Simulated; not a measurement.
# CHBNaS at 2 levels of theory: results, times and hardware

CHBNaS (SMILES [Na][B]1[CH]S1) has 5 atoms, and is taken here as neutral and with spin multiplicity 2. A run at the r²SCAN-D4/def2-SVP level (66 basis functions) took 4.5 s, on 1 thread of an Arm Neoverse V1.

Neighbour distances include: C–S 1.75 Å, B–S 1.96 Å, Na–B 2.25 Å, B–C 1.43 Å. Single points, run with an electronic-structure code. Settings: unrestricted. Hardware for each run: 1 thread of an Arm Neoverse V1.
- r²SCAN-D4 (def2-SVP, 66 functions; no search from other starts): 4.5 s; energy −623.63563 hartree
- HF (STO-3G, 29 functions): 0.23 s; energy −615.26130 hartree

No ratio is drawn from the two times, since the runs differ in settings.

The r²SCAN-D4/def2-SVP run was launched with `dft run input.yaml --threads 1 --pin off --max-ram 2610MiB --events-out events.jsonl --progress --plain --runs-dir runs`.

Times are wall-clock times, each measured once on a shared host, where other jobs can slow it. The times of the program are those of a development build of December 2026. Unless noted, its times include a search for a lower state from other starts. The results hold for the settings shown, and need not be converged.
